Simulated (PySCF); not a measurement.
# How long does ωB97X take for YF4?

YF4 has 5 atoms, and is taken here with a charge of −1 and with spin multiplicity 1. A run at the ωB97X level (87 basis functions) finished in 4.3 s in PySCF, on 2 threads of an Intel Xeon Platinum 8488C (Sapphire Rapids), building on an earlier run. Every run below took under ten seconds.

Neighbour distances: Y–F 2.05 Å. Single points with forces, computed with PySCF 2.14.0. Settings: Y def2-SVP with ECP28, F def2-SVP (87 functions); density fitting; started from an earlier run. Each one ran with 2 threads of an Intel Xeon Platinum 8488C (Sapphire Rapids).

| Method | Energy (hartree) | HOMO–LUMO gap (eV) | Wall time |
| --- | --- | --- | --- |
| TPSS | −437.82080 | 6.48 | 5.0 s |
| ωB97X | −437.72315 | 12.96 | 4.3 s |

No cost ratio is given, because of a start from an earlier run.

The ωB97X run was launched with `OMP_NUM_THREADS=2 python run.py`.

Each time is the wall time of a single run on a host shared with other jobs, which makes it rough. The results hold for the settings shown, and need not be converged.
